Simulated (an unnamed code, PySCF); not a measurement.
# How long does PBE0 take for H2Se2?

H2Se2 has 4 atoms, and is taken here as neutral and with spin multiplicity 3, which need not be its ground state.

Neighbour distances: Se–Se 2.28 Å, Se–H 1.46 Å. Single points, run with PySCF 2.14.0. Settings: STO-3G (38 functions); unrestricted. Hardware for each run: 1 thread of an Arm Neoverse V1.

| Method | Energy (hartree) | Correlation energy (hartree) | Dipole (D) | Wall time | Notes |
| --- | --- | --- | --- | --- | --- |
| r²SCAN | −4750.93520 | – | 1.21 | 26 s |  |
| B3LYP | −4750.74130 | – | 1.11 | 8.1 s |  |
| M06-2X | −4750.78397 | – | 1.16 | 14 s |  |
| PBE0 | −4750.33717 | – | 1.23 | 7.8 s |  |
| B2PLYP | −4750.10046 | – | – | 11 s | 18 frozen orbitals |
| MP2 | −4748.10725 | −0.03686 | – | 1.0 s | 18 frozen orbitals |
| CISD | −4748.12674 | −0.05635 | – | 1.2 s | 18 frozen orbitals |
| CCSD(T) | −4748.12933 | −0.05894 | – | 1.6 s | 18 frozen orbitals |
| CCSDT | −4748.12959 | −0.05920 | – | 7.8 s | 18 frozen orbitals |

With matching settings and hardware, PBE0 took about 0.31 times as long as r²SCAN, B2PLYP about 0.41 times and CCSDT about 0.31 times. A ratio under one can come from fewer iterations or a quieter host. No ratio to r²SCAN is drawn for MP2, CISD or CCSD(T), because of a very short run. CCSDT lies 0.26 millihartree below CCSD(T).

Another geometry was used too. Neighbour distances: Se–Se 2.33 Å, Se–H 1.47 Å. Single points, run with the unnamed code. Settings: def2-TZVP (108 functions); unrestricted; no search from other starts. Hardware for each run: 4 threads of an Intel Xeon at 2.5 GHz.

| Method | Energy (hartree) | Notes |
| --- | --- | --- |
| PBE-D4 | −4803.48183 | started from an earlier run |
| r²SCAN-D4 | −4804.17415 | started from an earlier run |
| PBE0-D4 | −4803.62857 |  |

No ratio to PBE-D4 is drawn for r²SCAN-D4 or PBE0-D4, because of different settings or a start from an earlier run.

The PBE0-D4/def2-TZVP run was launched with `dft run in.yaml --threads 4 --pin off --events-out ev --progress --plain --max-ram 3916MiB`.

Each time is the wall time of a single run on a shared host, where other jobs can slow it. The results hold for the settings shown, and need not be converged.
